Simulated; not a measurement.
The cost of calculations on Al16Sb15

The system is a supercell of composition Al16Sb15 with a charge of −1 per cell. A run at the HSE06 level (31 atoms, 1×1×1 shifted k mesh) took 38 s, on 8 threads of an Intel Xeon Platinum 8488C (Sapphire Rapids), building on an earlier run.

Cell: 31 atoms, edges of 10.700 Å, angles of 109.5°, 30.42 Å³ per atom. Single points with forces, computed with an electronic-structure code. Settings: a 1×1×1 shifted k mesh; no spin polarisation. Each run used 8 threads of an Intel Xeon Platinum 8488C (Sapphire Rapids).

Method  Basis                         Gap (eV)  Largest force (eV/Å)  Wall time  Notes
LDA     PAW (an earlier set), 420 eV  1.04      0.160                 5.0 s
PBE     PAW (an earlier set), 550 eV  1.09      0.035                 7.8 s
r²SCAN  PAW (an earlier set), 500 eV  1.31      0.155                 9.1 s
HSE06   PAW (an earlier set), 420 eV  –         0.164                 38 s       started from an earlier run; also populations and analysis of states

No ratio to PBE is drawn for r²SCAN or HSE06, since the runs differ in settings. At one k point in this cell, the results of HSE06 may be off.

The HSE06 run was launched with:
    dft run input.yaml --threads 8 --pin off --max-ram 18841MiB --backend cpu --events-out ev --progress --plain --runs-dir out

Each time is the wall time of a single run on a host shared with other jobs, which makes it rough. The program was a development build of December 2026, and later builds may differ in speed. Gaps lie between the cell's highest filled and lowest empty level on the k mesh. The 1×1×1 mesh is coarse, and a denser one would cost more. Results belong to these settings; their convergence is not shown here.
